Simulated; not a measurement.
# How long does HSE06 take for Sn3Te?

The system is a crystal of composition Sn3Te. A run at the HSE06 level (4 atoms, 5×5×5 k mesh) took 49 s, on 2 threads of an AMD EPYC 9R45 (Zen 5).

Cell: 4 atoms, space group I4/mmm, edges of 6.405 Å, angles of 137.9°, 137.9° and 61.1°, 29.21 Å³ per atom. Single points with forces and stress, run with an electronic-structure code. Settings: no spin polarisation.

| Method | Basis | k mesh | Gap (eV) | Pressure (GPa) | Wall time | Hardware | Notes |
| --- | --- | --- | --- | --- | --- | --- | --- |
| PBE | all-electron LAPW | 8×8×8 | none | −0.4 | 33 s | 2 threads, Arm Neoverse V2 | also bands on a path |
| PBEsol | all-electron LAPW | 8×8×8 | none | −3.0 | 32 s | 2 threads, Arm Neoverse V2 | also bands on a path |
| r²SCAN | PAW, 500 eV | 8×8×8 | none | −1.1 | 16 s | 2 threads, Arm Neoverse V2 |  |
| HSE06 | PAW, 420 eV | 5×5×5 | none | −2.0 | 49 s | 2 threads, AMD EPYC 9R45 (Zen 5) | also DOS |
| PBE0 | PAW, 420 eV | 5×5×5 | none | −2.0 | 58 s | 2 threads, AMD EPYC 9R45 (Zen 5) | also DOS |

No ratio to PBE is drawn for r²SCAN, HSE06 or PBE0, since the runs differ in hardware or settings.

The HSE06 run was launched with `dft run input.yaml --threads 2 --pin off --max-ram 5632MiB --backend cpu --events-out ev --progress --plain --runs-dir out`.

Times are wall-clock times, each measured once on a shared host, where other jobs can slow it. The program was a development build of December 2026, and later builds may differ in speed. The results hold for the settings shown, and need not be converged.
